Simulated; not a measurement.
# Timings for CH6AlNOS: PBE, CCSD(T) and more

CH6AlNOS has 11 atoms, and is taken here as neutral and with spin multiplicity 1. A run at the CCSD(T)/def2-TZVPP level (261 basis functions) took 89 s, on 8 threads of an Arm Neoverse V1. Every run below took under five minutes.

Neighbour distances include: Al–S 2.10 Å, Al–O 1.69 Å, Al–N 1.87 Å, C–N 1.46 Å. The geometry comes from a search for a transition state. Single points, run with an electronic-structure code. Hardware for each run: 8 threads of an Arm Neoverse V1.

| Method | Basis | Energy (hartree) | Correlation energy (hartree) | HOMO–LUMO gap (eV) | Wall time | Notes |
| --- | --- | --- | --- | --- | --- | --- |
| BLYP-D4 | def2-TZVPP (261 functions) | −812.46820 | – | – | 1.4 s |  |
| PBE-D4 | def2-TZVPP (261 functions) | −812.00324 | – | – | 1.3 s |  |
| B97M-V | def2-TZVPP (261 functions) | −812.30898 | – | – | 5.5 s |  |
| r²SCAN-D4 | def2-TZVPP (261 functions) | −812.36316 | – | – | 3.0 s |  |
| HF | STO-3G (39 functions) | −800.66796 | – | – | 0.10 s |  |
| B3LYP-D4 | def2-TZVPP (261 functions) | −812.55963 | – | – | 1.6 s |  |
| PBE0-D4 | def2-TZVPP (261 functions) | −812.06309 | – | 6.00 | 1.9 s |  |
| ωB97M-V | def2-TZVPP (261 functions) | −812.39358 | – | – | 5.5 s |  |
| B2PLYP | def2-TZVPP (261 functions) | −812.12954 | – | – | 3.4 s | 13 frozen orbitals |
| MP2 | def2-QZVPP (491 functions) | −811.29207 | −0.97355 | – | 14 s | 13 frozen orbitals |
| RPA@PBE | def2-TZVPP (261 functions) | −811.68758 | −1.45527 | – | 4.4 s | 13 frozen orbitals |
| CCSD(T) | def2-TZVPP (261 functions) | −811.27032 | −0.97832 | – | 89 s | 13 frozen orbitals |

With matching settings and hardware, B2PLYP/def2-TZVPP took about 2.6 times as long as PBE-D4/def2-TZVPP, RPA@PBE/def2-TZVPP about 3.4 times and CCSD(T)/def2-TZVPP about 68 times. No ratio to PBE-D4/def2-TZVPP is drawn for MP2/def2-QZVPP, since the runs differ in settings.

The CCSD(T)/def2-TZVPP run was launched with `dft run in.yaml --threads 8 --pin off --events-out ev --progress --plain --max-ram 19148MiB`.

Times are wall-clock times, each measured once on a host shared with other jobs, which makes it rough. The program was a development build of December 2026, and later builds may differ in speed. Unless noted, its times include a search for a lower state from other starts. The results hold for the settings shown, and need not be converged.
